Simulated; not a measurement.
# C4H11BOSi at 3 levels of theory: results, times and hardware

C4H11BOSi (SMILES CC=CBO[SiH2]C) has 18 atoms, and is taken here as neutral and with spin multiplicity 1. A run at the CCSD(T)/def2-SVP level (157 basis functions) took 41 s, on 4 threads of an Arm Neoverse V1.

Neighbour distances include: Si–O 1.68 Å, Si–C 1.86 Å, B–O 1.36 Å, C–C 1.35 to 1.49 Å. Single points, run with an electronic-structure code. Hardware for each run: 4 threads of an Arm Neoverse V1.

| Method | Basis | Energy (hartree) | Correlation energy (hartree) | Wall time | Notes |
| --- | --- | --- | --- | --- | --- |
| MP2 | def2-TZVPP (382 functions) | −547.69337 | −1.12874 | 11 s | 11 frozen orbitals |
| CCSD(T) | def2-SVP (157 functions) | −547.19237 | −1.02625 | 41 s | 11 frozen orbitals |

No ratio is drawn from the two times, since the runs differ in settings.

Another geometry was used too. Neighbour distances include: Si–O 1.61 Å, Si–C 1.90 Å, B–O 1.33 Å, C–C 1.33 to 1.49 Å. Single point, run with an electronic-structure code. Settings: def2-SVP (157 functions); no search from other starts. r²SCAN-D4 took 2.0 s on 4 threads of an Arm Neoverse V1. Result: energy −548.21674 hartree.

The CCSD(T)/def2-SVP run was launched with `dft run input.yaml --threads 4 --pin off --max-ram 7830MiB --events-out events.jsonl --progress --plain --runs-dir runs`.

Each time is the wall time of a single run on a shared host, where other jobs can slow it. The program was a development build of December 2026, and later builds may differ in speed. Unless noted, its times include a search for a lower state from other starts. Results belong to these settings; their convergence is not shown here.
